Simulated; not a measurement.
# The cost of calculations on CHF2S

CHF2S (SMILES F[CH-]SF) has 5 atoms, and is taken here with a charge of −1 and with spin multiplicity 1. A run at the r²SCAN-D4/def2-SVPD level (101 basis functions) needed 1.1 s, on 1 thread of an Intel Xeon 6975P-C (Granite Rapids).

Neighbour distances: S–F 2.02 Å, C–S 1.60 Å, C–F 1.39 Å, C–H 1.08 Å. Single points, computed with an electronic-structure code. Hardware for each run: 1 thread of an Intel Xeon 6975P-C (Granite Rapids).

| Method | Basis | Energy (hartree) | HOMO–LUMO gap (eV) | Wall time | Notes |
| --- | --- | --- | --- | --- | --- |
| r²SCAN-D4 | def2-SVPD (101 functions) | −636.17339 | 4.10 | 1.1 s | no search from other starts |
| HF | STO-3G (25 functions) | −626.91086 | – | 0.10 s |  |

No cost ratio is given, since the runs differ in settings.

The r²SCAN-D4/def2-SVPD run was launched with `dft run input.yaml --threads 1 --pin off --max-ram 2610MiB --events-out events.jsonl --progress --plain --runs-dir runs`.

Times are wall-clock times, each measured once on a host shared with other jobs, which makes it rough. The times of the program are those of a development build of December 2026. Unless noted, its times include a search for a lower state from other starts. The results hold for the settings shown, and need not be converged.
